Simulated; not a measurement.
# EuCl2 at 3 levels of theory: results, times and hardware

The system is a crystal of composition EuCl2. A run at the HSE06 level (3 atoms, 4×4×4 k mesh) finished in 49 s, on 2 threads of an Intel Xeon Platinum 8259CL (Cascade Lake), building on an earlier run. Every run below took under a minute.

Cell: 3 atoms, space group Fm-3m, edges of 4.965 Å, angles of 60°, 28.84 Å³ per atom. Single points with forces, stress and populations, computed with an electronic-structure code. Settings: plane waves to 420 eV with PAW. Hardware for each run: 2 threads of an Intel Xeon Platinum 8259CL (Cascade Lake).
- PBE+U (6×6×6 mesh; U = 6 eV on Eu; no spin polarisation): 4.8 s; no gap, pressure −3.1 GPa
- HSE06 (4×4×4 mesh; spin-polarised; started from an earlier run; also fields on a grid): 49 s; gap 3.75 eV, pressure −0.4 GPa, net moment 7.00 μB

No cost ratio is given, since the runs differ in settings.

Starting cell: 6 atoms, space group Fm-3m, edges of 4.927, 4.927 and 6.968 Å, angles of 90°, 28.19 Å³ per atom. Relaxation of cell and atoms, run with an electronic-structure code. Further output: DOS, Bader charges, populations and fields on a grid. Settings: plane waves to 500 eV with PAW; a 5×5×4 k mesh; spin-polarised; started from an earlier run. r²SCAN+U (U = 3.79 eV on Eu) took 48 s on 2 threads of an Intel Xeon 6975P-C (Granite Rapids). Result: relaxed volume 28.12 Å³/atom, gap 3.21 eV, net moment 14.00 μB.

The HSE06 run was launched with `dft run input.yaml --threads 2 --pin off --max-ram 2662MiB --backend cpu --events-out ev --progress --plain --runs-dir out`.

Times are wall-clock times, each measured once on a host shared with other jobs, which makes it rough. The program was a development build of December 2026, and later builds may differ in speed. With spin, its times can include a search for a lower state. Gaps are read on the k mesh, which can miss the band edges. Results belong to these settings; their convergence is not shown here.
